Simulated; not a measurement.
What PBE and r²SCAN cost for CrPt4Cl

The system is a crystal of composition CrPt4Cl. A run at the r²SCAN level (6 atoms, 12×12×4 k mesh) finished in 2.0 min, on 1 thread of an AMD EPYC 9R45 (Zen 5).

Starting cell: 6 atoms, space group P-3m1, edges of 3.905, 3.905 and 9.692 Å, angles of 90°, 90° and 120°, 21.33 Å³ per atom. Relaxation of cell and atoms, run with an electronic-structure code. Further output: populations. Settings: plane waves to 420 eV with PAW; a 12×12×4 k mesh; spin-polarised. PBE took 2.1 min on 1 thread of an AMD EPYC 9R45 (Zen 5). Result: relaxed volume 21.32 Å³/atom, no gap, net moment 2.08 μB.

Another cell: 6 atoms, space group P-3m1, edges of 3.898, 3.898 and 9.721 Å, angles of 90°, 90° and 120°, 21.32 Å³ per atom. Single point with forces, stress and populations, run with an electronic-structure code. Settings: plane waves to 500 eV with PAW; a 12×12×4 k mesh; spin-polarised. r²SCAN took 2.0 min on 1 thread of an AMD EPYC 9R45 (Zen 5). Result: no gap, pressure −1.9 GPa, largest force 0.253 eV/Å, net moment 3.04 μB.

The r²SCAN run was launched with:
    dft run input.yaml --threads 1 --pin off --max-ram 2560MiB --backend cpu --events-out ev --progress --plain --runs-dir out

Times are wall-clock times, each measured once on a host shared with other jobs, which makes it rough. The program was a development build of December 2026, and later builds may differ in speed. With spin, its times can include a search for a lower state. Some runs may not have reached the lowest state. The results hold for the settings shown, and need not be converged.
